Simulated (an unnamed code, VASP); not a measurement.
The cost of calculations on Zn31S33

The system is a supercell of composition Zn31S33 with a charge of +3 per cell. A run at the HSE06 level (64 atoms, 1×1×1 shifted k mesh) took 3.4 min in the unnamed code, on one NVIDIA GB300 GPU and 8 threads of an Arm Neoverse V2.

Cell: 64 atoms, edges of 10.713 Å, angles of 90°, 19.21 Å³ per atom. Single point with forces, populations and analysis of states, computed with the unnamed code. Settings: plane waves to 420 eV with PAW; a 1×1×1 shifted k mesh; spin-polarised; symmetry off. HSE06 took 3.4 min on one NVIDIA GB300 GPU and 8 threads of an Arm Neoverse V2. Result: largest force 1.180 eV/Å.

At one k point in this cell, the results of HSE06 may be off. The forces show that the atoms are well away from equilibrium.

The cell is the same as above. Single point with forces, stress and populations, computed with VASP 6.6.1. Settings: plane waves to 400 eV with PAW (S, Zn); a 1×1×1 shifted k mesh; spin-polarised; symmetry off; PBEsol. Result: largest force 0.106 eV/Å.

The HSE06 run was launched with:
    dft run in.yaml --threads 8 --pin off --max-ram 118750MiB --runs-dir r --events-out ev --progress --plain --backend cuda --devices 0,

Times are wall-clock times, each measured once on a host shared with other jobs, which makes it rough. Other jobs may have used the GPU too. The times of the unnamed code are those of a development build of December 2026. With spin, its times can include a search for a lower state. Results belong to these settings; their convergence is not shown here.
